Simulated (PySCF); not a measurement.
# Timings for C7H11F: ωB97X-D and PBE0

C7H11F (SMILES CC1C=CCC(F)C1) has 19 atoms, and is taken here as neutral and with spin multiplicity 1. An NMR calculation at the PBE0/pcSseg-1 level (191 basis functions) needed 47 s in PySCF, on 1 thread of an Intel Xeon at 2.7 GHz. Every run below took under five minutes.

Neighbour distances: C–F 1.38 Å, C–C 1.34 to 1.53 Å, C–H 1.09 to 1.11 Å. NMR calculations, computed with PySCF 2.14.0 (with in-house routines). Settings: pcSseg-1 (191 functions); density fitting. Each run used 1 thread of an Intel Xeon at 2.7 GHz.
- PBE0 (continuum solvent, tetrahydrofuran): 47 s; mean C shielding 113.8 ppm, mean H shielding 28.57 ppm, HOMO–LUMO gap 7.50 eV
- ωB97X-D (continuum solvent, chloroform; also field gradients): 86 s; mean C shielding 114.0 ppm, mean H shielding 28.72 ppm, HOMO–LUMO gap 11.15 eV

No ratio is drawn from the two times, since the runs differ in settings.

Times are wall-clock times, each measured once on a shared host, where other jobs can slow it. The results hold for the settings shown, and need not be converged.
